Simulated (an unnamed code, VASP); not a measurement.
# The cost of calculations on Mn2Hg

The system is a crystal of composition Mn2Hg. A run at the r²SCAN level (3 atoms, 8×8×8 k mesh) took 73 s in the unnamed code, on 1 thread of an Arm Neoverse V1.

Cell: 3 atoms, space group I4/mmm, edges of 5.162 Å, angles of 134.8°, 134.8° and 65.9°, 22.76 Å³ per atom. Single point with forces, stress and populations, computed with VASP 6.6.1. Settings: plane waves to 520 eV with PAW (Hg, Mn_pv); a 6×6×6 k mesh; spin-polarised; PBE. Result: no gap, pressure −9.3 GPa, largest force 0.235 eV/Å, net moment 8.48 μB.

Another cell: 3 atoms, space group I4/mmm, edges of 6.638 Å, angles of 150.4°, 150.4° and 42.4°, 23.73 Å³ per atom. Single point with forces, stress and populations, run with the unnamed code. Settings: plane waves to 500 eV with PAW; an 8×8×8 k mesh; spin-polarised. r²SCAN took 73 s on 1 thread of an Arm Neoverse V1. Result: no gap, pressure −5.1 GPa, largest force 0.528 eV/Å, net moment 8.97 μB.

The forces show that the atoms are well away from equilibrium.

The r²SCAN run was launched with `dft run input.yaml --threads 1 --pin off --max-ram 2560MiB --backend cpu --events-out ev --progress --plain --runs-dir out`.

Each time is the wall time of a single run on a shared host, where other jobs can slow it. The unnamed code was a development build of December 2026, and later builds may differ in speed. Some runs may not have reached the lowest state. Results belong to these settings; their convergence is not shown here.
